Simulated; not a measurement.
# How long does r²SCAN take for C5H5FO3?

C5H5FO3 (SMILES O=COC1=COC(F)C1) has 14 atoms, and is taken here as neutral and with spin multiplicity 1. A run at the r²SCAN-D4/def2-SVP level (151 basis functions) took 2.2 s, on 4 threads of an Arm Neoverse V1. Every run below took under ten seconds.

Neighbour distances: C–F 1.38 Å, C–O 1.19 to 1.39 Å, C–C 1.33 to 1.53 Å, C–H 1.07 to 1.10 Å. Single points, run with an electronic-structure code. Each run used 4 threads of an Arm Neoverse V1.
- r²SCAN-D4 (def2-SVP, 151 functions; no search from other starts): 2.2 s; energy −518.37184 hartree
- HF (STO-3G, 50 functions): 0.22 s; energy −509.46707 hartree

No ratio is drawn from the two times, since the runs differ in settings.

The r²SCAN-D4/def2-SVP run was launched with `dft run input.yaml --threads 4 --pin off --max-ram 7830MiB --events-out events.jsonl --progress --plain --runs-dir runs`.

Times are wall-clock times, each measured once on a host shared with other jobs, which makes it rough. The times of the program are those of a development build of December 2026. Unless noted, its times include a search for a lower state from other starts. Results belong to these settings; their convergence is not shown here.
